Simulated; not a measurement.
# The cost of calculations on Na2ICl

The system is a crystal of composition Na2ICl. A run at the G₀W₀@PBE level (4 atoms, 4×4×2 k mesh) took 80 s, on 2 threads of an Intel Xeon Platinum 8559C (Emerald Rapids).

Cell: 4 atoms, space group P4/mmm, edges of 4.330, 4.330 and 6.079 Å, angles of 90°, 28.49 Å³ per atom. Single points, computed with an electronic-structure code. Settings: no spin polarisation. Hardware for each run: 2 threads of an Intel Xeon Platinum 8559C (Emerald Rapids).
- PBE (plane waves to 420 eV with PAW; 6×6×4 mesh; also forces, stress and bands on a path): 4.1 s; gap 4.11 eV, pressure 0.7 GPa
- r²SCAN (plane waves to 500 eV with PAW; 6×6×4 mesh; also forces, stress, bands on a path and fields on a grid): 5.7 s; gap 4.86 eV, pressure 0.0 GPa
- HSE06 (plane waves to 420 eV with PAW; 4×4×4 mesh; also forces, stress and bands on a path): 74 s; gap 5.22 eV, pressure 0.4 GPa
- PBE0 (plane waves to 420 eV with PAW; 4×4×4 mesh; also forces, stress, bands on a path and fields on a grid): 73 s; gap 5.91 eV, pressure 0.3 GPa
- G₀W₀@PBE (plane waves to 420 eV with PAW; 4×4×2 mesh; 340 empty bands; screening to 120 eV; contour deformation): 80 s; gap 6.35 eV

No ratio to PBE is drawn for the higher levels, since the runs differ in settings. The 6.35 eV of G₀W₀@PBE is a quasiparticle gap; its starting point has 4.11 eV.

Starting cell: 4 atoms, space group P4/mmm, edges of 4.384, 4.384 and 6.157 Å, angles of 90°, 29.59 Å³ per atom. Relaxation of cell and atoms, computed with an electronic-structure code. Settings: plane waves to 500 eV with PAW; a 6×6×4 k mesh; no spin polarisation. r²SCAN took 13 s on 2 threads of an Intel Xeon Platinum 8559C (Emerald Rapids). Result: relaxed volume 28.49 Å³/atom, gap 4.86 eV.

The G₀W₀@PBE run was launched with `dft run input.yaml --threads 2 --pin off --max-ram 2211MiB --backend cpu --events-out ev --progress --plain --runs-dir out`.

Each time is the wall time of a single run on a host shared with other jobs, which makes it rough. The program was a development build of December 2026, and later builds may differ in speed. Gaps are read on the k mesh, which can miss the band edges. The results hold for the settings shown, and need not be converged.
